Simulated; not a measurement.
# C2H10O3Si2Zr at 2 levels of theory: results, times and hardware

C2H10O3Si2Zr has 18 atoms, and is taken here with a charge of +1 and with spin multiplicity 2. A run at the PBE0-D4/def2-TZVP level (329 basis functions) needed 32 s, on 4 threads of an Arm Neoverse V1. Every run below took under a minute.

Neighbour distances include: Zr–Si 3.33 Å, Zr–O 1.96 Å, Zr–C 2.23 Å, Si–O 1.68 Å. Single points, computed with an electronic-structure code. Settings: def2-TZVP (329 functions); unrestricted; no search from other starts; core potential. Hardware for each run: 4 threads of an Arm Neoverse V1.

| Method | Energy (hartree) | Wall time | Notes |
| --- | --- | --- | --- |
| PBE-D4 | −933.47042 | 11 s | started from an earlier run |
| PBE0-D4 | −933.49040 | 32 s |  |

No ratio is drawn from the two times, since the runs differ in settings.

The PBE0-D4 run was launched with `dft run in.yaml --threads 4 --pin off --events-out ev --progress --plain --max-ram 4787MiB`.

Each time is the wall time of a single run on a host shared with other jobs, which makes it rough. The program was a development build of December 2026, and later builds may differ in speed. Results belong to these settings; their convergence is not shown here.
